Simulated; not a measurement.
# Timings for B16P15: PBE, HSE06 and more

The system is a supercell of composition B16P15. A run at the HSE06 level (31 atoms, 1×1×1 shifted k mesh) took 19 s, on 8 threads of an Intel Xeon 6975P-C (Granite Rapids), building on an earlier run. Every run below took under a minute.

Cell: 31 atoms, edges of 7.878 Å, angles of 109.5°, 12.14 Å³ per atom. Single points with forces, run with an electronic-structure code. Settings: a 1×1×1 shifted k mesh; spin-polarised; total moment held. Hardware for each run: 8 threads of an Intel Xeon 6975P-C (Granite Rapids).
- PBE (plane waves to 550 eV with PAW (an earlier set)): 3.0 s; gap 0.07 eV, largest force 0.005 eV/Å, net moment 1.00 μB
- r²SCAN (plane waves to 500 eV with PAW (an earlier set)): 6.0 s; gap 0.26 eV, largest force 0.064 eV/Å, net moment 1.00 μB
- HSE06 (plane waves to 420 eV with PAW (an earlier set); started from an earlier run; also populations, field gradients and analysis of states): 19 s; largest force 0.053 eV/Å

No ratio to PBE is drawn for r²SCAN or HSE06, since the runs differ in settings. At one k point in this cell, the results of HSE06 may be off.

The HSE06 run was launched with `dft run input.yaml --threads 8 --pin off --max-ram 19783MiB --backend cpu --events-out ev --progress --plain --runs-dir out`.

Each time is the wall time of a single run on a shared host, where other jobs can slow it. The program was a development build of December 2026, and later builds may differ in speed. With spin, its times can include a search for a lower state. Gaps lie between the cell's highest filled and lowest empty level on the k mesh. The 1×1×1 mesh is coarse, and a denser one would cost more. Results belong to these settings; their convergence is not shown here.
